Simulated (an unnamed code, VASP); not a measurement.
# Sr3Al2Sn2: results and run times by method

The system is a crystal of composition Sr3Al2Sn2. A run at the HSE06 level (7 atoms, 3×3×3 k mesh) finished in VASP, with 4 MPI ranks on an Intel Xeon Platinum 8259CL (Cascade Lake).

Starting cell: 7 atoms, space group Immm, edges of 10.443 Å, angles of 155.3°, 152.6° and 37.2°, 31.21 Å³ per atom. Relaxations of cell and atoms, run with the unnamed code. Settings: no spin polarisation.
- PBE (plane waves to 420 eV with PAW (an earlier set); 6×6×6 mesh): 36 s on 2 threads of an Intel Xeon Platinum 8488C (Sapphire Rapids); relaxed volume 32.14 Å³/atom, no gap
- PBE (plane waves to 420 eV with PAW; 12×12×12 mesh): 11 min on 1 thread of an Arm Neoverse V1; relaxed volume 32.14 Å³/atom, no gap
- PBEsol (plane waves to 420 eV with PAW (an earlier set); 6×6×6 mesh): 36 s on 2 threads of an Intel Xeon Platinum 8488C (Sapphire Rapids); relaxed volume 30.83 Å³/atom, no gap

No ratio to PBE (6×6×6 mesh) is drawn for PBE (12×12×12 mesh) or PBEsol, because of different hardware or settings or possibly different numbers of steps.

Another cell: 7 atoms, space group Immm, edges of 5.028, 4.416 and 10.467 Å, angles of 77.8°, 103.9° and 90°, 31.46 Å³ per atom. Single point with forces and stress, run with VASP 6.6.1. Settings: plane waves to 400 eV with PAW (Al, Sn_d, Sr_sv); a 3×3×3 k mesh; no spin polarisation. HSE06 result: no gap, pressure 0.9 GPa, largest force 0.450 eV/Å.

Each step of the HSE06 run was launched with `mpirun -np 4 vasp_std > vasp.out`.

Times are wall-clock times, each measured once on a shared host, where other jobs can slow it. The unnamed code was a development build of December 2026, and later builds may differ in speed. The 3×3×3 mesh is coarse, and a denser one would cost more. Results belong to these settings; their convergence is not shown here.
